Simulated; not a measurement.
# C6H5FSi: results and run times by method

C6H5FSi (SMILES C#CC1=C[SiH2]C(F)=C1) has 13 atoms, and is taken here as neutral and with spin multiplicity 1. A run at the r²SCAN-D4/def2-SVP level (141 basis functions) finished in 1.8 s, on 2 threads of an Intel Xeon 6975P-C (Granite Rapids). Every run below took under ten seconds.

Neighbour distances include: Si–C 1.88 to 1.90 Å, C–F 1.35 Å, C–C 1.20 to 1.46 Å, Si–H 1.46 Å. Single points, computed with an electronic-structure code. Each one ran with 2 threads of an Intel Xeon 6975P-C (Granite Rapids).
- r²SCAN-D4 (def2-SVP, 141 functions; no search from other starts): 1.8 s; energy −620.31439 hartree, HOMO–LUMO gap 3.03 eV
- HF (STO-3G, 49 functions): 0.22 s; energy −610.84785 hartree

No ratio is drawn from the two times, since the runs differ in settings.

The r²SCAN-D4/def2-SVP run was launched with `dft run input.yaml --threads 2 --pin off --max-ram 5220MiB --events-out events.jsonl --progress --plain --runs-dir runs`.

Each time is the wall time of a single run on a shared host, where other jobs can slow it. The program was a development build of December 2026, and later builds may differ in speed. Unless noted, its times include a search for a lower state from other starts. Results belong to these settings; their convergence is not shown here.
